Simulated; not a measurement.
SiNHSO at 2 levels of theory: results, times and hardware

SiNHSO (SMILES S=[Si]1NO1) has 5 atoms, and is taken here as neutral and with spin multiplicity 1. A run at the r²SCAN-D4/def2-SVP level (69 basis functions) finished in 1.7 s, on 1 thread of an Arm Neoverse V1.

Neighbour distances include: Si–S 1.97 Å, Si–O 1.62 Å, Si–N 1.71 Å, N–O 1.53 Å. Single points, computed with an electronic-structure code. Each run used 1 thread of an Arm Neoverse V1.

Method     Basis                    Energy (hartree)  Wall time  Notes
r²SCAN-D4  def2-SVP (69 functions)  −817.77752        1.7 s      no search from other starts
HF         STO-3G (29 functions)    −806.82432        0.16 s

No cost ratio is given, since the runs differ in settings.

The r²SCAN-D4/def2-SVP run was launched with:
    dft run input.yaml --threads 1 --pin off --max-ram 2610MiB --events-out events.jsonl --progress --plain --runs-dir runs

Times are wall-clock times, each measured once on a shared host, where other jobs can slow it. The program was a development build of December 2026, and later builds may differ in speed. Unless noted, its times include a search for a lower state from other starts. The results hold for the settings shown, and need not be converged.
